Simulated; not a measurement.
# The cost of calculations on B17AsO27

The system is a supercell of composition B17AsO27 with a charge of −1 per cell. A run at the HSE06 level (45 atoms, 1×1×1 shifted k mesh) needed 48 s, on 8 threads of an Intel Xeon Platinum 8559C (Emerald Rapids), building on an earlier run. Every run below took under a minute.

Cell: 45 atoms, edges of 7.531, 7.531 and 8.366 Å, angles of 90°, 90° and 120°, 9.13 Å³ per atom. Single points with forces, run with an electronic-structure code. Settings: a 1×1×1 shifted k mesh; spin-polarised; total moment held. Each run used 8 threads of an Intel Xeon Platinum 8559C (Emerald Rapids).

| Method | Basis | Gap (eV) | Largest force (eV/Å) | Net moment (μB) | Wall time | Notes |
| --- | --- | --- | --- | --- | --- | --- |
| LDA | PAW (an earlier set), 420 eV | 0.72 | 0.335 | 1.00 | 4.6 s |  |
| r²SCAN | PAW (an earlier set), 500 eV | 1.68 | 0.303 | 1.00 | 8.7 s |  |
| HSE06 | PAW (an earlier set), 420 eV | 2.51 | 0.464 | 1.00 | 48 s | started from an earlier run; also populations, field gradients and analysis of states |

No ratio to LDA is drawn for r²SCAN or HSE06, since the runs differ in settings. The gap is 1.79 eV wider with HSE06 than with LDA.

The HSE06 run was launched with `dft run input.yaml --threads 8 --pin off --max-ram 19783MiB --backend cpu --events-out ev --progress --plain --runs-dir out`.

Times are wall-clock times, each measured once on a shared host, where other jobs can slow it. The times of the program are those of a development build of December 2026. With spin, its times can include a search for a lower state. Gaps lie between the cell's highest filled and lowest empty level on the k mesh. The 1×1×1 mesh is coarse, and a denser one would cost more. Results belong to these settings; their convergence is not shown here.
